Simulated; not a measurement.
# The cost of calculations on GaPNH

GaPNH has 4 atoms, and is taken here as neutral and with spin multiplicity 5, which need not be its ground state. A run at the CCSDT(Q)/cc-pVDZ level (64 basis functions) finished in 1.8 min, on 1 thread of an Arm Neoverse V1.

Neighbour distances: Ga–N 1.93 Å, P–N 1.68 Å, N–H 1.02 Å. Single points, computed with an electronic-structure code. Settings: cc-pVDZ (64 functions); unrestricted. Each run used 1 thread of an Arm Neoverse V1.

| Method | Energy (hartree) | Correlation energy (hartree) | Dipole (D) | Wall time | Notes |
| --- | --- | --- | --- | --- | --- |
| PBE | −2320.86661 | – | – | 13 s |  |
| revPBE | −2321.16242 | – | – | 13 s |  |
| r²SCAN | −2321.31532 | – | 1.20 | 18 s | also forces |
| HF | −2318.90142 | – | – | 5.0 s |  |
| B3LYP | −2321.44220 | – | – | 8.5 s |  |
| PBE0 | −2320.93750 | – | 1.32 | 6.0 s | also forces |
| ωB97X-V | −2321.11505 | – | – | 20 s |  |
| B2PLYP | −2320.78093 | – | – | 6.5 s | 20 frozen orbitals |
| MP2 | −2319.17460 | −0.27317 | – | 17 s | 20 frozen orbitals; also forces |
| RPA@PBE | −2319.33701 | −0.48246 | – | 23 s | 20 frozen orbitals |
| CCSD(T) | −2319.21111 | −0.30968 | – | 40 s | 20 frozen orbitals; also forces |
| CCSDT(Q) | −2319.21327 | −0.31184 | – | 1.8 min | 20 frozen orbitals |

No ratio to PBE is drawn for the higher levels, because of different settings or searches for a lower state. CCSDT(Q) lies 2.16 millihartree below CCSD(T).

The CCSDT(Q) run was launched with `dft run in.yaml --threads 1 --pin off --events-out ev --progress --plain --max-ram 2393MiB`.

Times are wall-clock times, each measured once on a shared host, where other jobs can slow it. The times of the program are those of a development build of December 2026. Unless noted, its times include a search for a lower state from other starts. The results hold for the settings shown, and need not be converged.
